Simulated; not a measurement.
# C3H2BrNO: results and run times by method

C3H2BrNO (SMILES Brc1cocn1) has 8 atoms, and is taken here as neutral and with spin multiplicity 1. A run at the CCSD(T)/def2-SVP level (112 basis functions) needed 11 s, on 2 threads of an Intel Xeon 6975P-C (Granite Rapids). Every run below took under a minute.

Neighbour distances include: C–Br 1.87 Å, C–O 1.36 to 1.37 Å, C–N 1.30 to 1.38 Å, C–C 1.38 Å. Single points, run with an electronic-structure code. Hardware for each run: 2 threads of an Intel Xeon 6975P-C (Granite Rapids).
- PBE0 (def2-SVPD, 160 functions; also forces): 3.6 s; energy −2818.57699 hartree, HOMO–LUMO gap 6.45 eV, dipole 2.10 D
- MP2 (def2-TZVPP, 231 functions; 14 frozen orbitals): 6.0 s; energy −2817.72367 hartree, correlation energy −1.17362 hartree
- CCSD(T) (def2-SVP, 112 functions; 14 frozen orbitals): 11 s; energy −2816.96343 hartree, correlation energy −1.01354 hartree

No ratio to PBE0/def2-SVPD is drawn for MP2/def2-TZVPP or CCSD(T)/def2-SVP, since the runs differ in settings.

Another geometry was used too. Neighbour distances include: C–Br 1.86 Å, C–O 1.34 to 1.35 Å, C–N 1.29 to 1.36 Å, C–C 1.36 Å. Single point, run with an electronic-structure code. Settings: def2-SVP (112 functions); no search from other starts. r²SCAN-D4 took 1.3 s on 2 threads of an Intel Xeon 6975P-C (Granite Rapids). Result: energy −2818.99121 hartree, HOMO–LUMO gap 5.01 eV.

The CCSD(T)/def2-SVP run was launched with `dft run input.yaml --threads 2 --pin off --max-ram 5220MiB --events-out events.jsonl --progress --plain --runs-dir runs`.

Each time is the wall time of a single run on a shared host, where other jobs can slow it. The program was a development build of December 2026, and later builds may differ in speed. Unless noted, its times include a search for a lower state from other starts. Results belong to these settings; their convergence is not shown here.
